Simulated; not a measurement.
# The cost of calculations on Na3I4

Na3I4 has 7 atoms, and is taken here with a charge of −1 and with spin multiplicity 1. A run at the RPA@PBE/def2-TZVPD level (341 basis functions) finished in 35 s, on 4 threads of an Arm Neoverse V1, building on an earlier run. Every run below took under a minute.

Neighbour distances: Na–I 2.85 to 3.10 Å, Na–Na 3.55 Å. Single points, computed with an electronic-structure code. Settings: no search from other starts. Each run used 4 threads of an Arm Neoverse V1.

| Method | Basis | Energy (hartree) | Correlation energy (hartree) | HOMO–LUMO gap (eV) | Wall time | Notes |
| --- | --- | --- | --- | --- | --- | --- |
| PBE-D4 | def2-TZVPD (341 functions) | −1677.79210 | – | 2.62 | 9.5 s | core potential; started from an earlier run; also forces |
| r²SCAN-D4 | def2-TZVPD (341 functions) | −1678.57663 | – | 3.38 | 15 s | core potential; started from an earlier run |
| HF | STO-3G (135 functions) | −27882.72938 | – | 14.74 | 2.6 s |  |
| BHLYP-D4 | def2-TZVPD (341 functions) | −1678.00510 | – | 5.30 | 28 s | core potential; started from an earlier run |
| LC-ωPBE | def2-TZVPD (341 functions) | −1678.14617 | – | 7.40 | 12 s | core potential; started from an earlier run |
| PBE0-D4 | def2-TZVPD (341 functions) | −1677.95079 | – | 4.14 | 21 s | core potential; started from an earlier run |
| MP2 | def2-TZVPD (341 functions) | −1675.22380 | −2.51871 | – | 21 s | 19 frozen orbitals; core potential; started from an earlier run |
| RPA@PBE | def2-TZVPD (341 functions) | −1675.89767 | −3.24225 | – | 35 s | 19 frozen orbitals; core potential; started from an earlier run |

No ratio to PBE-D4/def2-TZVPD is drawn for the higher levels, since the runs differ in settings.

The RPA@PBE/def2-TZVPD run was launched with `dft run in.yaml --threads 4 --pin off --events-out ev --progress --plain --max-ram 4787MiB`.

Times are wall-clock times, each measured once on a host shared with other jobs, which makes it rough. The program was a development build of December 2026, and later builds may differ in speed. Results belong to these settings; their convergence is not shown here.
